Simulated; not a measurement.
# How long does CCSD(T) take for NaSiNH2?

NaSiNH2 has 5 atoms, and is taken here as neutral and with spin multiplicity 1. A run at the CCSD(T)/def2-TZVPP level (133 basis functions) needed 6.5 s, on 2 threads of an Arm Neoverse V1. Every run below took under ten seconds.

Neighbour distances: Na–Si 2.78 Å, Si–N 1.63 Å, Si–H 1.51 Å, N–H 1.02 Å. Single points, run with an electronic-structure code. Settings: def2-TZVPP (133 functions). Each run used 2 threads of an Arm Neoverse V1.

| Method | Energy (hartree) | Correlation energy (hartree) | HOMO–LUMO gap (eV) | Wall time | Notes |
| --- | --- | --- | --- | --- | --- |
| PBE-D4 | −507.41612 | – | – | 1.4 s |  |
| r²SCAN-D4 | −507.65026 | – | – | 2.9 s |  |
| B3LYP-D4 | −507.78184 | – | – | 1.8 s |  |
| PBE0-D4 | −507.45057 | – | 3.13 | 1.6 s |  |
| ωB97M-V | −507.68051 | – | – | 6.5 s |  |
| CCSD(T) | −506.93311 | −0.54684 | – | 6.5 s | 7 frozen orbitals |

On like hardware and at like settings, r²SCAN-D4 took about 2.1 times as long as PBE-D4, ωB97M-V about 4.7 times and CCSD(T) about 4.7 times.

The CCSD(T) run was launched with `dft run in.yaml --threads 2 --pin off --events-out ev --progress --plain --max-ram 4352MiB`.

Times are wall-clock times, each measured once on a shared host, where other jobs can slow it. The times of the program are those of a development build of December 2026. Unless noted, its times include a search for a lower state from other starts. The results hold for the settings shown, and need not be converged.
